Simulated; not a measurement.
# The cost of calculations on SiH4Se2S

SiH4Se2S (SMILES [SeH][SiH2]S[SeH]) has 8 atoms, and is taken here as neutral and with spin multiplicity 1. A run at the r²SCAN-D4/def2-SVP level (120 basis functions) took 8.4 s, on 2 threads of an AMD EPYC (Zen 3). Every run below took under ten seconds.

Neighbour distances include: Se–S 2.18 Å, Si–Se 2.27 Å, Si–S 2.19 Å, Se–H 1.44 to 1.46 Å. Single points, run with an electronic-structure code. Each one ran with 2 threads of an AMD EPYC (Zen 3).

| Method | Basis | Energy (hartree) | Wall time | Notes |
| --- | --- | --- | --- | --- |
| r²SCAN-D4 | def2-SVP (120 functions) | −5492.38126 | 8.4 s | no search from other starts |
| HF | STO-3G (58 functions) | −5428.27330 | 2.4 s |  |

No cost ratio is given, since the runs differ in settings.

The r²SCAN-D4/def2-SVP run was launched with `dft run input.yaml --threads 2 --pin off --max-ram 4350MiB --events-out events.jsonl --progress --plain --runs-dir runs`.

Times are wall-clock times, each measured once on a host shared with other jobs, which makes it rough. The times of the program are those of a development build of December 2026. Unless noted, its times include a search for a lower state from other starts. Results belong to these settings; their convergence is not shown here.
